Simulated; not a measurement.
# Cd15HS16: results and run times by method

The system is a supercell of composition Cd15HS16 with a charge of +1 per cell. A run at the HSE06 level (32 atoms, 1×1×1 shifted k mesh) took 5.7 min, on 8 threads of an Arm Neoverse V2, building on an earlier run. Every run below took under ten minutes.

Cell: 32 atoms, edges of 8.328, 8.328 and 13.535 Å, angles of 90°, 90° and 120°, 25.40 Å³ per atom. Single points with forces, run with an electronic-structure code. Settings: a 1×1×1 shifted k mesh; spin-polarised; total moment held. Hardware for each run: 8 threads of an Arm Neoverse V2.

| Method | Basis | Gap (eV) | Largest force (eV/Å) | Net moment (μB) | Wall time | Notes |
| --- | --- | --- | --- | --- | --- | --- |
| PBE | PAW (an earlier set), 550 eV | 0.16 | 0.008 | 2.00 | 21 s |  |
| r²SCAN | PAW (an earlier set), 500 eV | 0.24 | 0.248 | 2.00 | 38 s |  |
| HSE06 | PAW (an earlier set), 420 eV | – | 0.355 | – | 5.7 min | started from an earlier run; also populations, field gradients and analysis of states |

No ratio to PBE is drawn for r²SCAN or HSE06, since the runs differ in settings. At one k point in this cell, the results of HSE06 may be off.

The HSE06 run was launched with `dft run input.yaml --threads 8 --pin off --max-ram 19783MiB --backend cpu --events-out ev --progress --plain --runs-dir out`.

Each time is the wall time of a single run on a shared host, where other jobs can slow it. The times of the program are those of a development build of December 2026. With spin, its times can include a search for a lower state. Gaps lie between the cell's highest filled and lowest empty level on the k mesh. The 1×1×1 mesh is coarse, and a denser one would cost more. Results belong to these settings; their convergence is not shown here.
